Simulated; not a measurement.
# The cost of calculations on In12Al4N16

The system is an interface cell of composition In12Al4N16. A run at the HSE06 level (32 atoms, 2×2×1 k mesh) took 52 s, on one NVIDIA H100 GPU and 2 threads of an AMD EPYC 7R13 (Zen 3). Every run below took under five minutes.

Cell: 32 atoms, edges of 7.074, 7.074 and 10.836 Å, angles of 90°, 90° and 120°. Single point with forces, populations, fields on a grid and analysis of states, run with an electronic-structure code. Settings: plane waves to 420 eV with PAW; a 2×2×1 k mesh; no spin polarisation. HSE06 took 52 s on one NVIDIA H100 GPU and 2 threads of an AMD EPYC 7R13 (Zen 3). Result: gap 1.44 eV, largest force 0.155 eV/Å.

Another structure of this composition, at the start: 32 atoms, edges of 7.074, 7.074 and 10.729 Å, angles of 90°, 90° and 120°. Relaxation of the atoms and part of the cell, run with an electronic-structure code. Further output: populations. Settings: plane waves to 420 eV with PAW; a 3×3×1 k mesh; no spin polarisation. PBEsol took 62 s on one NVIDIA H100 GPU and 2 threads of an AMD EPYC 7R13 (Zen 3). Result: gap 0.39 eV.

The HSE06 run was launched with `dft run in.yaml --threads 2 --pin off --max-ram 30400MiB --runs-dir r --events-out ev --progress --plain --backend cuda --devices 0, --max-vram 18GiB`.

Each time is the wall time of a single run on a host shared with other jobs, which makes it rough. Other jobs may have used the GPU too. The times of the program are those of a development build of December 2026. Gaps lie between the cell's highest filled and lowest empty level on the k mesh. The results hold for the settings shown, and need not be converged.
